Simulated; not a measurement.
# BSiHClF2: results and run times by method

BSiHClF2 has 6 atoms, and is taken here with a charge of +1 and with spin multiplicity 3, which need not be its ground state. A run at the PBE0/def2-TZVPD level (215 basis functions) needed 17 s, on 1 thread of an Intel Xeon 6975P-C (Granite Rapids). Every run below took under a minute.

Neighbour distances include: Si–Cl 2.56 Å, Si–F 1.59 Å, B–Cl 1.86 Å, B–F 1.28 Å. Single point, computed with an electronic-structure code. Settings: def2-TZVPD (215 functions); unrestricted. PBE0 took 17 s on 1 thread of an Intel Xeon 6975P-C (Granite Rapids). Result: energy −974.14755 hartree.

Another geometry was used too. Neighbour distances include: Si–Cl 2.34 Å, Si–F 1.59 Å, B–Cl 1.73 Å, B–F 1.29 Å. Single point, computed with an electronic-structure code. Settings: def2-SVP (83 functions); unrestricted; no search from other starts. r²SCAN-D4 took 2.6 s on 1 thread of an Intel Xeon 6975P-C (Granite Rapids). Result: energy −973.95335 hartree.

The PBE0/def2-TZVPD run was launched with `dft run input.yaml --threads 1 --pin off --max-ram 2610MiB --events-out events.jsonl --progress --plain --runs-dir runs`.

Each time is the wall time of a single run on a shared host, where other jobs can slow it. The times of the program are those of a development build of December 2026. Unless noted, its times include a search for a lower state from other starts. The results hold for the settings shown, and need not be converged.
